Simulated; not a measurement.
PtCl: results and run times by method

PtCl has 2 atoms, and is taken here with a charge of +1 and with spin multiplicity 5, which need not be its ground state. A run at the CCSD/def2-SVP level (50 basis functions) took 1.9 s, on 1 thread of an Arm Neoverse V1.

Neighbour distances: Pt–Cl 2.13 Å. Single points, run with an electronic-structure code. Settings: def2-SVP (50 functions); core potential. Each one ran with 1 thread of an Arm Neoverse V1.

Method   Energy (hartree)  Correlation energy (hartree)  Wall time  Notes
PBE      −578.78385        –                             15 s       unrestricted
r²SCAN   −578.94601        –                             46 s       unrestricted; also forces
HF       −577.37481        –                             4.3 s      unrestricted
B3LYP    −578.97359        –                             3.8 s      unrestricted
HSE06    −578.74923        –                             5.5 s      unrestricted
ωB97X-V  −578.79295        –                             17 s       unrestricted
B2PLYP   −578.52275        –                             28 s       9 frozen orbitals; unrestricted
MP2      −577.66458        −0.28977                      8.0 s      9 frozen orbitals; unrestricted
RPA@PBE  −577.85551        −0.55006                      17 s       9 frozen orbitals; unrestricted
CCSD     −577.68873        −0.33208                      1.9 s      9 frozen orbitals; restricted open-shell; no search from other starts

No ratio to PBE is drawn for the higher levels, because of different settings or searches for a lower state. The T1 diagnostic reaches 0.085, so coupled cluster is less dependable here than usual.

The CCSD run was launched with:
    dft run in.yaml --threads 1 --pin off --events-out ev --progress --plain --max-ram 2393MiB

Times are wall-clock times, each measured once on a shared host, where other jobs can slow it. The times of the program are those of a development build of December 2026. Unless noted, its times include a search for a lower state from other starts. The results hold for the settings shown, and need not be converged.
